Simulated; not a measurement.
# CH3GaOS at 8 levels of theory: results, times and hardware

CH3GaOS has 7 atoms, and is taken here with a charge of +1 and with spin multiplicity 2. A run at the CCSD(T)/def2-TZVPP level (194 basis functions) took 17 s, on one NVIDIA H100 GPU and 2 threads of an AMD EPYC 7R13 (Zen 3). Every run below took under five minutes.

Neighbour distances include: Ga–S 2.16 Å, Ga–O 1.76 Å, Ga–C 1.92 Å, C–S 1.91 Å. Single points, run with an electronic-structure code. Settings: unrestricted.

| Method | Basis | Energy (hartree) | Correlation energy (hartree) | Wall time | Hardware | Notes |
| --- | --- | --- | --- | --- | --- | --- |
| PBE-D4 | def2-TZVPP (194 functions) | −2437.34682 | – | 24 s | 2 threads, AMD EPYC 7R13 (Zen 3) |  |
| r²SCAN-D4 | def2-TZVPP (194 functions) | −2437.83487 | – | 45 s | 2 threads, AMD EPYC 7R13 (Zen 3) |  |
| B3LYP-D4 | def2-TZVPP (194 functions) | −2438.00148 | – | 41 s | 2 threads, AMD EPYC 7R13 (Zen 3) |  |
| PBE0-D4 | def2-TZVPP (194 functions) | −2437.41347 | – | 30 s | 2 threads, AMD EPYC 7R13 (Zen 3) |  |
| ωB97M-V | def2-TZVPP (194 functions) | −2437.75958 | – | 66 s | 2 threads, AMD EPYC 7R13 (Zen 3) |  |
| B2PLYP | def2-TZVPP (194 functions) | −2437.35084 | – | 41 s | 2 threads, AMD EPYC 7R13 (Zen 3) | 16 frozen orbitals |
| MP2 | def2-QZVPP (363 functions) | −2436.14072 | −1.05022 | 22 s | 1 × NVIDIA H100 + 2 threads, AMD EPYC 7R13 (Zen 3) | 16 frozen orbitals |
| CCSD(T) | def2-TZVPP (194 functions) | −2435.85199 | −0.81796 | 17 s | 1 × NVIDIA H100 + 2 threads, AMD EPYC 7R13 (Zen 3) | 16 frozen orbitals |

No ratio to PBE-D4/def2-TZVPP is drawn for the higher levels, because of different hardware or settings or searches for a lower state.

The CCSD(T)/def2-TZVPP run was launched with `dft run in.yaml --threads 2 --pin off --events-out ev --progress --plain --max-ram 32768MiB --backend cuda --devices 0, --max-vram 18GiB`.

Times are wall-clock times, each measured once on a host shared with other jobs, which makes it rough. Other jobs may have used the GPU too. The times of the program are those of a development build of December 2026. Unless noted, its times include a search for a lower state from other starts. Results belong to these settings; their convergence is not shown here.
